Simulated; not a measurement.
CH5BGeSe: results and run times by method

CH5BGeSe has 9 atoms, and is taken here as neutral and with spin multiplicity 1. A run at the CCSD(T)/def2-TZVPP level (228 basis functions) needed 3.2 min, on 4 threads of an Arm Neoverse V1.

Neighbour distances include: Ge–Se 2.89 Å, C–Se 1.97 Å, B–Se 1.91 Å, Ge–C 2.00 Å. Single points, run with an electronic-structure code. Each run used 4 threads of an Arm Neoverse V1.

Method      Basis                       Energy (hartree)  Correlation energy (hartree)  HOMO–LUMO gap (eV)  Dipole (D)  Wall time  Notes
LDA         def2-TZVPP (228 functions)  −4537.28236       –                             3.65                –           1.4 s
revPBE-D4   def2-TZVPP (228 functions)  −4544.18071       –                             3.76                –           2.4 s
B97M-V      def2-TZVPP (228 functions)  −4543.72402       –                             4.24                –           12 s
r²SCAN-D4   def2-TZVPP (228 functions)  −4544.47433       –                             4.15                0.92        6.5 s      also forces
HSE06-D4    def2-TZVPP (228 functions)  −4543.91000       –                             4.88                –           4.3 s
PBE0-D4     def2-TZVPP (228 functions)  −4543.91135       –                             5.65                –           3.9 s
r²SCANh-D4  def2-TZVPP (228 functions)  −4544.46152       –                             4.85                –           6.5 s
PBE-QIDH    def2-TZVPP (228 functions)  −4543.25089       –                             –                   –           7.5 s      20 frozen orbitals
MP2         def2-QZVPP (442 functions)  −4542.15978       −1.38558                      –                   –           27 s       20 frozen orbitals
RPA@PBE     def2-TZVPP (228 functions)  −4541.90450       −1.28862                      –                   –           5.5 s      20 frozen orbitals
CCSD(T)     def2-TZVPP (228 functions)  −4541.54819       −0.86545                      –                   –           3.2 min    20 frozen orbitals

On like hardware and at like settings, PBE-QIDH/def2-TZVPP took about 5.2 times as long as LDA/def2-TZVPP, RPA@PBE/def2-TZVPP about 3.8 times and CCSD(T)/def2-TZVPP about 130 times. No ratio to LDA/def2-TZVPP is drawn for r²SCAN-D4/def2-TZVPP or MP2/def2-QZVPP, since the runs differ in settings.

The CCSD(T)/def2-TZVPP run was launched with:
    dft run in.yaml --threads 4 --pin off --events-out ev --progress --plain --max-ram 10444MiB

Each time is the wall time of a single run on a host shared with other jobs, which makes it rough. The program was a development build of December 2026, and later builds may differ in speed. Unless noted, its times include a search for a lower state from other starts. Results belong to these settings; their convergence is not shown here.
